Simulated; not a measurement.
# Timings for LiZr4N: PBE and r²SCAN

The system is a crystal of composition LiZr4N. A run at the r²SCAN level (6 atoms, 12×12×4 k mesh) finished in 80 s, on 1 thread of an AMD EPYC (Zen 3). Every run below took under five minutes.

Cell: 6 atoms, space group P-3m1, edges of 3.199, 3.199 and 13.423 Å, angles of 90°, 90° and 120°, 19.83 Å³ per atom. Single points with forces and stress, run with an electronic-structure code. Settings: a 12×12×4 k mesh; no spin polarisation. Each one ran with 1 thread of an AMD EPYC (Zen 3).

| Method | Basis | Gap (eV) | Pressure (GPa) | Largest force (eV/Å) | Wall time | Notes |
| --- | --- | --- | --- | --- | --- | --- |
| PBE | PAW, 420 eV | none | 0.0 | 0.001 | 3.7 min | also bands on a path, DOS, Bader charges, populations and fields on a grid |
| r²SCAN | PAW, 500 eV | none | 0.1 | 0.131 | 80 s |  |

No cost ratio is given, since the runs differ in settings.

The r²SCAN run was launched with `dft run input.yaml --threads 1 --pin off --max-ram 2560MiB --backend cpu --events-out ev --progress --plain --runs-dir out`.

Each time is the wall time of a single run on a host shared with other jobs, which makes it rough. The times of the program are those of a development build of December 2026. Results belong to these settings; their convergence is not shown here.
